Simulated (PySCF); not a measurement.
C5H7NO2 at 2 levels of theory: results, times and hardware

C5H7NO2 (SMILES NC(=O)C1C=CCO1) has 15 atoms, and is taken here as neutral and with spin multiplicity 1. An NMR calculation at the PBE0/pcSseg-1 level (171 basis functions) needed 28 s in PySCF, on 1 thread of an Intel Xeon Platinum 8488C (Sapphire Rapids). Every run below took under a minute.

Neighbour distances include: C–O 1.21 to 1.42 Å, C–N 1.34 Å, C–C 1.32 to 1.54 Å, N–H 1.01 Å. NMR calculations with fields on a grid, run with PySCF 2.14.0 (with in-house routines). Settings: density fitting. Each one ran with 1 thread of an Intel Xeon Platinum 8488C (Sapphire Rapids).

Method  Basis                     Mean C shielding (ppm)  Mean H shielding (ppm)  HOMO–LUMO gap (eV)  Wall time  Notes
B97-2   def2-SVP (147 functions)  80.7                    26.69                   6.43                22 s
PBE0    pcSseg-1 (171 functions)  63.6                    26.17                   6.78                28 s       also field gradients

No cost ratio is given, since the runs differ in settings.

Times are wall-clock times, each measured once on a host shared with other jobs, which makes it rough. Results belong to these settings; their convergence is not shown here.
